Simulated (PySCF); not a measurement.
# How long does PBE0 take for C6H10O?

C6H10O (SMILES C=C(C)CC(C)=O) has 17 atoms, and is taken here as neutral and with spin multiplicity 1. An NMR calculation at the PBE0/pcSseg-1 level (169 basis functions) took 20 s in PySCF, on 1 thread of an Arm Neoverse V1. Every run below took under a minute.

Neighbour distances: C–O 1.20 Å, C–C 1.32 to 1.52 Å, C–H 1.08 to 1.09 Å. NMR calculations with field gradients, run with PySCF 2.14.0 (with in-house routines). Settings: density fitting. Hardware for each run: 1 thread of an Arm Neoverse V1.
- BLYP (pcSseg-0, 83 functions; also a triplet excitation): 13 s; mean C shielding 84.7 ppm, mean H shielding 30.25 ppm, HOMO–LUMO gap 3.70 eV
- PBE0 (pcSseg-1, 169 functions): 20 s; mean C shielding 87.6 ppm, mean H shielding 28.82 ppm, HOMO–LUMO gap 6.26 eV

No ratio is drawn from the two times, since the runs differ in settings.

Each time is the wall time of a single run on a host shared with other jobs, which makes it rough. The results hold for the settings shown, and need not be converged.
